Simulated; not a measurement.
# Mo18Te35F: results and run times by method

The system is a supercell of composition Mo18Te35F. A run at the HSE06 level (54 atoms, 1×1×1 shifted k mesh) finished in 3.7 min, on one NVIDIA H100 GPU and 2 threads of an AMD EPYC 7R13 (Zen 3), building on an earlier run.

Cell: 54 atoms, edges of 10.419, 10.419 and 13.773 Å, angles of 90°, 90° and 120°, 23.98 Å³ per atom. Single points with forces, run with an electronic-structure code. Settings: a 1×1×1 shifted k mesh; spin-polarised; total moment held. Each run used one NVIDIA H100 GPU and 2 threads of an AMD EPYC 7R13 (Zen 3).

| Method | Basis | Gap (eV) | Largest force (eV/Å) | Net moment (μB) | Wall time | Notes |
| --- | --- | --- | --- | --- | --- | --- |
| LDA | PAW (an earlier set), 420 eV | 0.09 | 0.571 | 1.00 | 12 s |  |
| PBE | PAW (an earlier set), 550 eV | 0.15 | 0.024 | 1.00 | 7.1 s |  |
| r²SCAN | PAW (an earlier set), 500 eV | 0.30 | 0.355 | 1.00 | 16 s |  |
| HSE06 | PAW (an earlier set), 420 eV | 0.68 | 0.586 | 1.00 | 3.7 min | started from an earlier run; also populations, field gradients and analysis of states |

No ratio to PBE is drawn for r²SCAN or HSE06, since the runs differ in settings. From LDA to HSE06 the gap goes from 0.09 to 0.68 eV. At one k point in this cell, the results of HSE06 may be off.

Each time is the wall time of a single run on a shared host, where other jobs can slow it. Other jobs may have used the GPU too. The program was a development build of December 2026, and later builds may differ in speed. With spin, its times can include a search for a lower state. Gaps lie between the cell's highest filled and lowest empty level on the k mesh. The results hold for the settings shown, and need not be converged.
